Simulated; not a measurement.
How long does CCSD(T) take for BNH2BrF?

BNH2BrF has 6 atoms, and is taken here with a charge of +1 and with spin multiplicity 2. A run at the CCSD(T)/def2-SVP level (84 basis functions) took 1.9 min, on 1 thread of an Arm Neoverse V2. Every run below took under five minutes.

Neighbour distances: B–Br 1.93 Å, B–F 1.33 Å, B–N 1.39 Å, N–H 1.00 to 1.01 Å. Single points, run with an electronic-structure code. Settings: def2-SVP (84 functions); unrestricted. Hardware for each run: 1 thread of an Arm Neoverse V2.

Method   Energy (hartree)  Correlation energy (hartree)  Wall time  Notes
PBE      −2753.54303       –                             15 s
revPBE   −2753.85092       –                             15 s
r²SCAN   −2754.02635       –                             31 s
HF       −2751.48380       –                             14 s
B3LYP    −2754.15164       –                             20 s
PBE0     −2753.63011       –                             17 s
ωB97M-V  −2753.91397       –                             2.6 min
B2PLYP   −2753.56361       –                             33 s       12 frozen orbitals
MP2      −2752.11271       −0.62890                      13 s       12 frozen orbitals
CCSD(T)  −2752.16319       −0.67938                      1.9 min    12 frozen orbitals

No ratio to PBE is drawn for the higher levels, because of different settings or searches for a lower state. MP2 gives 93 % of the correlation energy of CCSD(T). The T1 diagnostic reaches 0.069, so coupled cluster is less dependable here than usual.

The CCSD(T) run was launched with:
    dft run run.yaml --threads 1 --pin off --max-ram 2610MiB --events-out events.jsonl --progress --plain --runs-dir runs

Times are wall-clock times, each measured once on a host shared with other jobs, which makes it rough. The program was a development build of December 2026, and later builds may differ in speed. Unless noted, its times include a search for a lower state from other starts. The results hold for the settings shown, and need not be converged.
